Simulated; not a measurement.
# The cost of calculations on Ta2PtN4

The system is a crystal of composition Ta2PtN4. A relaxation of cell and atoms at the r²SCAN+rVV10 level (7 atoms, 8×8×8 k mesh) needed 2.8 min, on 4 threads of an Intel Xeon at 2.5 GHz (Skylake/Cascade Lake).

Starting cell: 7 atoms, space group R-3m, edges of 10.287 Å, angles of 17.6°, 12.48 Å³ per atom. Relaxation of cell and atoms, run with an electronic-structure code. Settings: plane waves to 500 eV with PAW; an 8×8×8 k mesh; no spin polarisation. r²SCAN+rVV10 took 2.8 min on 4 threads of an Intel Xeon at 2.5 GHz (Skylake/Cascade Lake). Result: relaxed volume 12.11 Å³/atom, no gap.

Starting cell: 7 atoms, space group R-3m, edges of 10.049 Å, angles of 17.5°, 11.44 Å³ per atom. Relaxation of cell and atoms, run with an electronic-structure code. Settings: plane waves to 420 eV with PAW; an 8×8×8 k mesh; no spin polarisation. PBEsol took 1.9 min on 4 threads of an Intel Xeon at 2.5 GHz (Skylake/Cascade Lake). Result: relaxed volume 12.48 Å³/atom, no gap.

The r²SCAN+rVV10 run was launched with `dft run input.yaml --threads 4 --pin off --max-ram 4608MiB --backend cpu --events-out ev --progress --plain --runs-dir out`.

Times are wall-clock times, each measured once on a host shared with other jobs, which makes it rough. The program was a development build of December 2026, and later builds may differ in speed. Results belong to these settings; their convergence is not shown here.
